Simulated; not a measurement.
# What PBE and B3LYP cost for Si2NH6OF3

Si2NH6OF3 has 13 atoms, and is taken here as neutral and with spin multiplicity 1. A geometry optimisation at the B3LYP-D4/def2-SVP level (136 basis functions) finished in 54 s, on 4 threads of an Arm Neoverse V1.

Neighbour distances at the start include: Si–F 1.60 to 1.61 Å, Si–O 1.68 Å, Si–N 1.77 Å, Si–H 1.49 to 1.50 Å. No bond of normal length joins SiNH2F3 and SiH4O, which come within 2.26 Å. Geometry optimisation, run with an electronic-structure code. Settings: def2-SVP (136 functions). B3LYP-D4 took 54 s on 4 threads of an Arm Neoverse V1. Result: energy −1011.88681 hartree, dipole 3.79 D.

Neighbour distances at the start include: Si–F 1.60 to 1.62 Å, Si–O 1.69 Å, Si–N 1.78 Å, Si–H 1.50 to 1.51 Å. No bond of normal length joins SiNH2F3 and SiH4O, which come within 2.26 Å. Geometry optimisation, run with an electronic-structure code. Settings: 6-31G* (125 functions). PBE-D4 took 13 s on 4 threads of an AMD EPYC 9R45 (Zen 5). Result: energy −1011.57043 hartree, dipole 3.58 D.

The B3LYP-D4/def2-SVP run was launched with `dft run input.yaml --threads 4 --pin off --max-ram 5120MiB --backend cpu --events-out ev --progress --plain --runs-dir out`.

Each time is the wall time of a single run on a shared host, where other jobs can slow it. The times of the program are those of a development build of December 2026. Unless noted, its times include a search for a lower state from other starts. Results belong to these settings; their convergence is not shown here.
